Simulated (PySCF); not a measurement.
# C3H6AlS: results and run times by method

C3H6AlS has 11 atoms, and is taken here with a charge of +1 and with spin multiplicity 1. A run at the M06-2X/def2-TZVP level (203 basis functions) finished in 64 s in PySCF, on 1 thread of an Intel Xeon at 2.5 GHz. Every run below took under five minutes.

Neighbour distances include: Al–S 2.27 Å, C–S 1.86 Å, C–C 1.49 to 1.50 Å, S–H 1.35 Å. Single points, computed with PySCF 2.14.0 (with in-house routines). Settings: density fitting. Each run used 1 thread of an Intel Xeon at 2.5 GHz.
- B97-2 (6-31G*, 90 functions): 5.8 s; energy −758.20846 hartree, HOMO–LUMO gap 5.06 eV
- M06-2X (def2-TZVP, 203 functions; also fields on a grid): 64 s; energy −758.22233 hartree, HOMO–LUMO gap 7.03 eV

No cost ratio is given, since the runs differ in settings.

Times are wall-clock times, each measured once on a host shared with other jobs, which makes it rough. The results hold for the settings shown, and need not be converged.
